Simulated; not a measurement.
# What PBE and CCSD(T) cost for GaSiNH6O

GaSiNH6O (SMILES [NH2][GaH][SiH2]O) has 10 atoms, and is taken here as neutral and with spin multiplicity 1. A run at the CCSD(T)/def2-TZVPP level (236 basis functions) took 2.2 min, on 4 threads of an Arm Neoverse V1. Every run below took under five minutes.

Neighbour distances include: Ga–Si 2.41 Å, Ga–N 1.82 Å, Si–O 1.66 Å, Ga–H 1.57 Å. Single points, run with an electronic-structure code. Each one ran with 4 threads of an Arm Neoverse V1.

| Method | Basis | Energy (hartree) | Correlation energy (hartree) | HOMO–LUMO gap (eV) | Dipole (D) | Wall time | Notes |
| --- | --- | --- | --- | --- | --- | --- | --- |
| PBE-D4 | def2-TZVPP (236 functions) | −2347.47050 | – | 4.16 | 1.23 | 2.3 s | also forces |
| r²SCAN-D4 | def2-TZVPP (236 functions) | −2347.95599 | – | 4.62 | 1.24 | 4.3 s | also forces |
| PBE0-D4 | def2-TZVPP (236 functions) | −2347.54277 | – | 6.22 | – | 2.8 s |  |
| ωB97M-V | def2-TZVPP (236 functions) | −2347.87985 | – | 10.03 | 1.19 | 11 s | also forces |
| ωB97X-V | def2-TZVPP (236 functions) | −2347.79337 | – | 10.46 | – | 7.5 s |  |
| B2PLYP | def2-TZVPP (236 functions) | −2347.48111 | – | – | – | 4.6 s | 16 frozen orbitals |
| MP2 | def2-QZVPP (453 functions) | −2346.28219 | −1.10667 | – | – | 20 s | 16 frozen orbitals |
| CCSD(T) | def2-TZVPP (236 functions) | −2345.99184 | −0.87275 | – | – | 2.2 min | 16 frozen orbitals |

With matching settings and hardware, r²SCAN-D4/def2-TZVPP took about 1.9 times as long as PBE-D4/def2-TZVPP, and ωB97M-V/def2-TZVPP about 4.9 times. No ratio to PBE-D4/def2-TZVPP is drawn for the other higher levels, since the runs differ in settings.

The CCSD(T)/def2-TZVPP run was launched with `dft run in.yaml --threads 4 --pin off --events-out ev --progress --plain --max-ram 10444MiB`.

Times are wall-clock times, each measured once on a shared host, where other jobs can slow it. The times of the program are those of a development build of December 2026. Unless noted, its times include a search for a lower state from other starts. The results hold for the settings shown, and need not be converged.
